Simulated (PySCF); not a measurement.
# C2H12GeOSi2 at 2 levels of theory: results, times and hardware

C2H12GeOSi2 (SMILES CO[SiH]([GeH3])C[SiH3]) has 18 atoms, and is taken here as neutral and with spin multiplicity 1. An NMR calculation at the PBE0/pcSseg-1 level (200 basis functions) finished in 64 s in PySCF, on 1 thread of an Arm Neoverse N1. Every run below took under five minutes.

Neighbour distances include: Ge–Si 2.38 Å, Si–O 1.67 Å, Si–C 1.88 Å, C–O 1.40 Å. NMR calculations, computed with PySCF 2.14.0 (with in-house routines). Settings: pcSseg-1 (200 functions); density fitting. Each one ran with 1 thread of an Arm Neoverse N1.
- B97-2: 54 s; mean C shielding 159.6 ppm, mean H shielding 28.18 ppm, HOMO–LUMO gap 7.80 eV
- PBE0 (also field gradients): 64 s; mean C shielding 160.3 ppm, mean H shielding 28.03 ppm, HOMO–LUMO gap 8.03 eV

No ratio is drawn from the two times, since the runs differ in settings.

Each time is the wall time of a single run on a shared host, where other jobs can slow it. Results belong to these settings; their convergence is not shown here.
